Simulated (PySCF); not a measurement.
What B97-2 and PBE0 cost for C5H7F3

C5H7F3 (SMILES FC1CCCC1(F)F) has 15 atoms, and is taken here as neutral and with spin multiplicity 1. An NMR calculation at the PBE0/pcSseg-1 level (171 basis functions) took 52 s in PySCF, on 1 thread of an Intel Xeon at 2.5 GHz. Every run below took under a minute.

Neighbour distances: C–F 1.34 to 1.37 Å, C–C 1.51 to 1.54 Å, C–H 1.10 Å. NMR calculations, run with PySCF 2.14.0 (with in-house routines). Settings: pcSseg-1 (171 functions); density fitting. Each run used 1 thread of an Intel Xeon at 2.5 GHz.

Method  Mean C shielding (ppm)  Mean H shielding (ppm)  HOMO–LUMO gap (eV)  Wall time  Notes
B97-2   122.0                   29.10                   9.98                52 s
PBE0    122.1                   28.84                   10.47               52 s       continuum solvent, tetrahydrofuran

No cost ratio is given, since the runs differ in settings.

Times are wall-clock times, each measured once on a shared host, where other jobs can slow it. The results hold for the settings shown, and need not be converged.
